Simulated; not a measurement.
CuAsH4 at 3 levels of theory: results, times and hardware

CuAsH4 has 6 atoms, and is taken here as neutral and with spin multiplicity 3, which need not be its ground state. A run at the PBE0-D4/def2-TZVP level (117 basis functions) needed 7.0 s, on 4 threads of an Arm Neoverse V1. Every run below took under a minute.

Neighbour distances: Cu–As 2.37 Å, As–H 1.51 Å, Cu–H 1.51 Å. Single points, run with an electronic-structure code. Settings: def2-TZVP (117 functions); unrestricted; no search from other starts. Each run used 4 threads of an Arm Neoverse V1.

Method     Energy (hartree)  Wall time  Notes
PBE-D4     −3878.04311       11 s       started from an earlier run
r²SCAN-D4  −3878.60878       10 s       started from an earlier run
PBE0-D4    −3878.10667       7.0 s

No ratio to PBE-D4 is drawn for r²SCAN-D4 or PBE0-D4, because of different settings or a start from an earlier run.

The PBE0-D4 run was launched with:
    dft run in.yaml --threads 4 --pin off --events-out ev --progress --plain --max-ram 3916MiB

Each time is the wall time of a single run on a host shared with other jobs, which makes it rough. The program was a development build of December 2026, and later builds may differ in speed. Results belong to these settings; their convergence is not shown here.
